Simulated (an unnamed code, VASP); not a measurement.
# Pb33S32: results and run times by method

The system is a supercell of composition Pb33S32. A run at the HSE06 level (65 atoms, 1×1×1 shifted k mesh) needed 64 s in the unnamed code, on one NVIDIA H100 GPU and 4 threads of an AMD EPYC 7R13 (Zen 3).

Cell: 65 atoms, edges of 11.800 Å, angles of 90°, 25.28 Å³ per atom. Single points with forces, populations and analysis of states, run with the unnamed code. Settings: a 1×1×1 shifted k mesh; no spin polarisation; symmetry off. Each run used one NVIDIA H100 GPU and 4 threads of an AMD EPYC 7R13 (Zen 3).
- r²SCAN (plane waves to 500 eV with PAW; also fields on a grid): 12 s; gap 1.02 eV, largest force 0.102 eV/Å
- HSE06 (plane waves to 420 eV with PAW): 64 s; gap 1.29 eV, largest force 0.159 eV/Å

No cost ratio is given, since the runs differ in settings.

The cell is the same as above. Single points with forces and stress, computed with VASP 6.6.1. Settings: plane waves to 400 eV with PAW (Pb_d, S); a 1×1×1 shifted k mesh; no spin polarisation; symmetry off.
- PBEsol (also fields on a grid): gap 0.77 eV, pressure 1.8 GPa, largest force 0.009 eV/Å
- HSE06 (PRECFOCK = Fast): gap 1.29 eV, pressure 3.6 GPa, largest force 0.147 eV/Å

From PBEsol to HSE06 the gap goes from 0.77 to 1.29 eV.

The HSE06 (unnamed code) run was launched with `dft run in.yaml --threads 4 --pin off --max-ram 42750MiB --runs-dir r --events-out ev --progress --plain --backend cuda --devices 0, --max-vram 37GiB`.

Times are wall-clock times, each measured once on a host shared with other jobs, which makes it rough. Other jobs may have used the GPU too. The unnamed code was a development build of December 2026, and later builds may differ in speed. Gaps lie between the cell's highest filled and lowest empty level on the k mesh. Results belong to these settings; their convergence is not shown here.
